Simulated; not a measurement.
How long does r²SCAN take for CH2GeSn?

CH2GeSn (SMILES [CH]1=[Sn]=[GeH]1) has 5 atoms, and is taken here as neutral and with spin multiplicity 1. A run at the r²SCAN-D4/def2-SVP level (82 basis functions) took 1.7 s, on 2 threads of an Intel Xeon Platinum 8259CL (Cascade Lake).

Neighbour distances include: Sn–Ge 2.73 Å, Sn–C 2.01 Å, Ge–C 1.97 Å, Ge–H 1.58 Å. Single points, run with an electronic-structure code. Each one ran with 2 threads of an Intel Xeon Platinum 8259CL (Cascade Lake).

Method     Basis                    Energy (hartree)  Wall time  Notes
r²SCAN-D4  def2-SVP (82 functions)  −2330.29559       1.7 s      no search from other starts; core potential
HF         STO-3G (52 functions)    −8053.47231       0.76 s

No ratio is drawn from the two times, since the runs differ in settings.

The r²SCAN-D4/def2-SVP run was launched with:
    dft run input.yaml --threads 2 --pin off --max-ram 4350MiB --events-out events.jsonl --progress --plain --runs-dir runs

Each time is the wall time of a single run on a host shared with other jobs, which makes it rough. The program was a development build of December 2026, and later builds may differ in speed. Unless noted, its times include a search for a lower state from other starts. The results hold for the settings shown, and need not be converged.
